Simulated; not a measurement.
# What PBE and HSE06 cost for TiO2

The system is a periodic cell of composition TiO2. A run at the HSE06 level (96 atoms, 1×1×1 k mesh) needed 83 s, on 8 threads of an AMD EPYC 9R45 (Zen 5). Every run below took under five minutes.

Cell: 96 atoms, space group P4_2/mnm, edges of 11.017, 11.017 and 13.134 Å, angles of 53.4°, 53.4° and 73.2°, 10.65 Å³ per atom. Single points with forces, computed with an electronic-structure code. Settings: a 1×1×1 k mesh; no spin polarisation.

| Method | Basis | Gap (eV) | Pressure (GPa) | Largest force (eV/Å) | Wall time | Hardware | Notes |
| --- | --- | --- | --- | --- | --- | --- | --- |
| PBE | PAW (an earlier set), 420 eV | 1.81 | – | 0.065 | 2.2 s | 8 threads, AMD EPYC 9R45 (Zen 5) |  |
| r²SCAN | PAW (an earlier set), 500 eV | 2.15 | −4.7 | 0.109 | 3.9 s | 8 threads, AMD EPYC 9R45 (Zen 5) | also stress |
| HSE06 | PAW (an earlier set), 420 eV | 3.32 | −7.6 | 0.257 | 83 s | 8 threads, AMD EPYC 9R45 (Zen 5) | also stress |
| HSE06 | PAW (an earlier set), 420 eV | 3.32 | −7.6 | 0.257 | 35 s | 1 × NVIDIA H100 + 4 threads, AMD EPYC 7R13 (Zen 3) | also stress |

No ratio to PBE is drawn for r²SCAN, HSE06 (CPU) or HSE06 (GPU), since the runs differ in hardware or settings. The gap is 1.51 eV wider with HSE06 (CPU) than with PBE.

The HSE06 (CPU) run was launched with `dft run input.yaml --threads 8 --pin off --max-ram 19783MiB --backend cpu --events-out ev --progress --plain --runs-dir out`.

Times are wall-clock times, each measured once on a host shared with other jobs, which makes it rough. Other jobs may have used the GPU too. The program was a development build of December 2026, and later builds may differ in speed. Gaps are read on the k mesh, which can miss the band edges. The 1×1×1 mesh is coarse, and a denser one would cost more. Results belong to these settings; their convergence is not shown here.
